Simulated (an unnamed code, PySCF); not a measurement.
# Timings for SnH5: PBE, full CI and more

SnH5 (SMILES [SnH5-]) has 6 atoms, and is taken here with a charge of −1 and with spin multiplicity 3, which need not be its ground state. A run at the full CI/STO-3G level (32 basis functions) took 8.4 s in the unnamed code, on 1 thread of an AMD EPYC 9R14 (Zen 4).

Neighbour distances: Sn–H 1.78 to 1.89 Å. Single points, run with the unnamed code. Settings: STO-3G (32 functions); unrestricted. Hardware for each run: 1 thread of an AMD EPYC 9R14 (Zen 4).

| Method | Energy (hartree) | Correlation energy (hartree) | Wall time | Notes |
| --- | --- | --- | --- | --- |
| BLYP | −5967.68923 | – | 2.5 s |  |
| PBE | −5967.21246 | – | 2.7 s |  |
| r²SCAN | −5968.01349 | – | 6.3 s |  |
| HF | −5965.61767 | – | 2.1 s |  |
| B3LYP | −5967.83657 | – | 2.5 s |  |
| HSE06 | −5967.54796 | – | 3.3 s |  |
| ωB97M-V | −5967.88572 | – | 23 s |  |
| B2PLYP | −5967.29273 | – | 3.9 s | 18 frozen orbitals |
| MP2 | −5965.66007 | −0.04240 | 2.0 s | 18 frozen orbitals |
| RPA@PBE | −5965.75609 | −0.18219 | 3.6 s | 18 frozen orbitals |
| CCSD(T) | −5965.71367 | −0.09600 | 2.1 s | 18 frozen orbitals |
| full CI | −5965.71550 | – | 8.4 s | 18 frozen orbitals |

No ratio to PBE is drawn for the higher levels, because of different settings or searches for a lower state. MP2 gives 44 % of the correlation energy of CCSD(T). The T1 diagnostic reaches 0.096, so coupled cluster is less dependable here than usual.

The geometry is the same as above. Single points, computed with PySCF 2.14.0. Settings: STO-3G (32 functions); unrestricted. Each one ran with 1 thread of an Intel Xeon Platinum 8375C (Ice Lake).

| Method | Energy (hartree) | Correlation energy (hartree) | Notes |
| --- | --- | --- | --- |
| PBE | −5967.21246 | – |  |
| r²SCAN | −5968.01358 | – |  |
| B3LYP | −5967.83657 | – |  |
| B2PLYP | −5967.29273 | – | 18 frozen orbitals |
| MP2 | −5965.65818 | −0.05034 | 18 frozen orbitals |
| CISD | −5965.70204 | −0.09420 | 18 frozen orbitals |
| CCSD(T) | −5965.71380 | −0.10595 | 18 frozen orbitals |
| CCSDT | −5965.71607 | −0.10822 | 18 frozen orbitals |

The highest filled level lies above zero in at least one run, where the extra charge is then held only by the finite basis. ⟨S²⟩ of the unrestricted determinant reaches 2.17, against 2.00 for a pure spin state. CCSDT lies 2.27 millihartree below CCSD(T).

The full CI run was launched with `dft run run.yaml --threads 1 --pin off --max-ram 2610MiB --events-out events.jsonl --progress --plain --runs-dir runs`.

Times are wall-clock times, each measured once on a host shared with other jobs, which makes it rough. The unnamed code was a development build of December 2026, and later builds may differ in speed. Unless noted, its times include a search for a lower state from other starts. Results belong to these settings; their convergence is not shown here.
